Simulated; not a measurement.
# Timings for Al6N: BLYP, CCSD(T) and more

Al6N has 7 atoms, and is taken here with a charge of −1 and with spin multiplicity 1. A run at the CCSD(T)/def2-TZVPD level (295 basis functions) took 12 min, on 4 threads of an Arm Neoverse V2, building on an earlier run.

Neighbour distances: Al–Al 2.54 to 3.01 Å, Al–N 1.81 to 1.96 Å. Single points, computed with an electronic-structure code. Settings: def2-TZVPD (295 functions); no search from other starts; started from an earlier run. Each one ran with 4 threads of an Arm Neoverse V2.

| Method | Energy (hartree) | Correlation energy (hartree) | HOMO–LUMO gap (eV) | Wall time | Notes |
| --- | --- | --- | --- | --- | --- |
| BLYP-D4 | −1509.54773 | – | 1.09 | 7.0 s |  |
| revPBE-D4 | −1509.22531 | – | 1.12 | 5.5 s |  |
| r²SCAN-D4 | −1509.32699 | – | 1.25 | 12 s |  |
| HF | −1506.01952 | – | 5.66 | 7.0 s |  |
| PBE0-D4 | −1508.78360 | – | 2.30 | 12 s |  |
| RPA@PBE | −1507.06913 | −1.13291 | – | 12 s | 31 frozen orbitals |
| CCSD(T) | −1506.78223 | −0.76270 | – | 12 min | 31 frozen orbitals |

No ratio to BLYP-D4 is drawn for the higher levels, because of a start from an earlier run.

The CCSD(T) run was launched with `dft run in.yaml --threads 4 --pin off --events-out ev --progress --plain --max-ram 4787MiB`.

Each time is the wall time of a single run on a host shared with other jobs, which makes it rough. The program was a development build of December 2026, and later builds may differ in speed. Results belong to these settings; their convergence is not shown here.
